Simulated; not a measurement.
# Timings for Si2PH6F2: r²SCAN, CCSD(T) and more

Si2PH6F2 (SMILES F[SiH](F)[PH2+][SiH3]) has 11 atoms, and is taken here with a charge of +1 and with spin multiplicity 1. A run at the CCSD(T)/def2-SVP level (112 basis functions) finished in 12 s, on 2 threads of an Intel Xeon Platinum 8259CL (Cascade Lake). Every run below took under a minute.

Neighbour distances: Si–P 2.32 to 2.33 Å, Si–F 1.58 to 1.59 Å, P–H 1.41 Å, Si–H 1.47 to 1.48 Å. Single points, computed with an electronic-structure code. Each one ran with 2 threads of an Intel Xeon Platinum 8259CL (Cascade Lake).
- PBE0 (def2-SVPD, 166 functions; also forces): 7.8 s; energy −1122.48673 hartree, HOMO–LUMO gap 8.71 eV
- MP2 (def2-TZVPP, 272 functions; 17 frozen orbitals): 11 s; energy −1121.88682 hartree, correlation energy −0.88541 hartree
- CCSD(T) (def2-SVP, 112 functions; 17 frozen orbitals): 12 s; energy −1121.15039 hartree, correlation energy −0.75147 hartree

No ratio to PBE0/def2-SVPD is drawn for MP2/def2-TZVPP or CCSD(T)/def2-SVP, since the runs differ in settings.

Another geometry was used too. Neighbour distances: Si–P 2.29 to 2.34 Å, Si–F 1.58 Å, P–H 1.38 Å, Si–H 1.44 to 1.46 Å. Single point, computed with an electronic-structure code. Settings: def2-SVP (112 functions); no search from other starts. r²SCAN-D4 took 2.1 s on 2 threads of an Intel Xeon Platinum 8259CL (Cascade Lake). Result: energy −1122.86133 hartree, HOMO–LUMO gap 6.85 eV.

The CCSD(T)/def2-SVP run was launched with `dft run input.yaml --threads 2 --pin off --max-ram 4350MiB --events-out events.jsonl --progress --plain --runs-dir runs`.

Each time is the wall time of a single run on a host shared with other jobs, which makes it rough. The times of the program are those of a development build of December 2026. Unless noted, its times include a search for a lower state from other starts. Results belong to these settings; their convergence is not shown here.
